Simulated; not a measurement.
# Timings for AlSiN2HCl: HF and r²SCAN

AlSiN2HCl (SMILES N=[Si]=[N][Al][Cl]) has 6 atoms, and is taken here as neutral and with spin multiplicity 2. A run at the r²SCAN-D4/def2-SVP level (87 basis functions) took 1.6 s, on 2 threads of an Intel Xeon 6975P-C (Granite Rapids). Every run below took under ten seconds.

Neighbour distances: Al–Cl 2.07 Å, Si–N 1.61 Å, Al–N 1.81 Å, N–H 1.01 Å. Single points, computed with an electronic-structure code. Settings: unrestricted. Each run used 2 threads of an Intel Xeon 6975P-C (Granite Rapids).

| Method | Basis | Energy (hartree) | Wall time | Notes |
| --- | --- | --- | --- | --- |
| r²SCAN-D4 | def2-SVP (87 functions) | −1101.70780 | 1.6 s | no search from other starts |
| HF | STO-3G (38 functions) | −1087.15588 | 0.78 s |  |

No cost ratio is given, since the runs differ in settings.

The r²SCAN-D4/def2-SVP run was launched with `dft run input.yaml --threads 2 --pin off --max-ram 4350MiB --events-out events.jsonl --progress --plain --runs-dir runs`.

Each time is the wall time of a single run on a shared host, where other jobs can slow it. The times of the program are those of a development build of December 2026. Unless noted, its times include a search for a lower state from other starts. The results hold for the settings shown, and need not be converged.
